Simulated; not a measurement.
# Si2NH6SF at 3 levels of theory: results, times and hardware

Si2NH6SF (SMILES F[SiH2]N[SiH2]S) has 11 atoms, and is taken here as neutral and with spin multiplicity 1. A run at the CCSD(T)/def2-SVP level (112 basis functions) needed 9.3 s, on 2 threads of an Intel Xeon Platinum 8259CL (Cascade Lake). Every run below took under ten seconds.

Neighbour distances include: Si–S 2.16 Å, Si–F 1.63 Å, Si–N 1.73 to 1.75 Å, S–H 1.35 Å. Single points, computed with an electronic-structure code. Each run used 2 threads of an Intel Xeon Platinum 8259CL (Cascade Lake).

| Method | Basis | Energy (hartree) | Correlation energy (hartree) | Wall time | Notes |
| --- | --- | --- | --- | --- | --- |
| MP2 | def2-TZVPP (272 functions) | −1133.93214 | −0.88450 | 8.7 s | 17 frozen orbitals |
| CCSD(T) | def2-SVP (112 functions) | −1133.24903 | −0.75299 | 9.3 s | 17 frozen orbitals |

No cost ratio is given, since the runs differ in settings.

Another geometry was used too. Neighbour distances include: Si–S 2.15 Å, Si–F 1.61 Å, Si–N 1.72 Å, S–H 1.32 Å. Single point, computed with an electronic-structure code. Settings: def2-SVP (112 functions); no search from other starts. r²SCAN-D4 took 2.0 s on 2 threads of an Intel Xeon Platinum 8259CL (Cascade Lake). Result: energy −1134.92633 hartree, HOMO–LUMO gap 6.09 eV.

The CCSD(T)/def2-SVP run was launched with `dft run input.yaml --threads 2 --pin off --max-ram 5220MiB --events-out events.jsonl --progress --plain --runs-dir runs`.

Times are wall-clock times, each measured once on a host shared with other jobs, which makes it rough. The times of the program are those of a development build of December 2026. Unless noted, its times include a search for a lower state from other starts. Results belong to these settings; their convergence is not shown here.
